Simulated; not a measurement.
# The cost of calculations on C3H5Al

C3H5Al has 9 atoms, and is taken here as neutral and with spin multiplicity 1. A run at the CCSD(T)/def2-TZVPP level (205 basis functions) needed 68 s, on 2 threads of an Arm Neoverse V1.

Neighbour distances: Al–C 1.79 to 1.93 Å, C–C 1.34 Å, C–H 1.09 Å. Single points, run with an electronic-structure code. Settings: def2-TZVPP (205 functions). Hardware for each run: 2 threads of an Arm Neoverse V1.

| Method | Energy (hartree) | Correlation energy (hartree) | HOMO–LUMO gap (eV) | Wall time | Notes |
| --- | --- | --- | --- | --- | --- |
| PBE-D4 | −359.40493 | – | – | 2.5 s |  |
| r²SCAN-D4 | −359.59543 | – | – | 5.5 s |  |
| B3LYP-D4 | −359.73867 | – | – | 2.9 s |  |
| PBE0-D4 | −359.43694 | – | 3.38 | 3.3 s |  |
| ωB97M-V | −359.61943 | – | – | 11 s |  |
| CCSD(T) | −358.99670 | −0.62847 | – | 68 s | 8 frozen orbitals |

On like hardware and at like settings, r²SCAN-D4 took about 2.2 times as long as PBE-D4, ωB97M-V about 4.5 times and CCSD(T) about 27 times.

The CCSD(T) run was launched with `dft run in.yaml --threads 2 --pin off --events-out ev --progress --plain --max-ram 4352MiB`.

Times are wall-clock times, each measured once on a host shared with other jobs, which makes it rough. The program was a development build of December 2026, and later builds may differ in speed. Unless noted, its times include a search for a lower state from other starts. The results hold for the settings shown, and need not be converged.
